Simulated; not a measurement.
Timings for SiH3S2: PBE, CCSD(T) and more

SiH3S2 has 6 atoms, and is taken here with a charge of −1 and with spin multiplicity 1. A run at the CCSD(T)/def2-TZVPPD level (201 basis functions) needed 41 s, on 2 threads of an Intel Xeon Platinum 8488C (Sapphire Rapids). Every run below took under a minute.

Neighbour distances: Si–S 2.24 to 2.25 Å, S–H 1.35 to 1.45 Å. Single points, computed with an electronic-structure code. Settings: def2-TZVPPD (201 functions). Each one ran with 2 threads of an Intel Xeon Platinum 8488C (Sapphire Rapids).

Method     Energy (hartree)  Correlation energy (hartree)  HOMO–LUMO gap (eV)  Wall time  Notes
PBE-D4     −1087.22526       –                             –                   2.3 s
r²SCAN-D4  −1087.62165       –                             –                   3.5 s
B3LYP-D4   −1087.77084       –                             –                   2.9 s
PBE0-D4    −1087.30641       –                             2.19                2.6 s
ωB97M-V    −1087.62406       –                             –                   9.5 s
CCSD(T)    −1086.30167       −0.59077                      –                   41 s       15 frozen orbitals

With matching settings and hardware, r²SCAN-D4 took about 1.5 times as long as PBE-D4, ωB97M-V about 4.1 times and CCSD(T) about 18 times. The highest filled level lies above zero in at least one run, where the extra charge is then held only by the finite basis.

The CCSD(T) run was launched with:
    dft run in.yaml --threads 2 --pin off --events-out ev --progress --plain --max-ram 4352MiB

Each time is the wall time of a single run on a shared host, where other jobs can slow it. The times of the program are those of a development build of December 2026. Unless noted, its times include a search for a lower state from other starts. The results hold for the settings shown, and need not be converged.
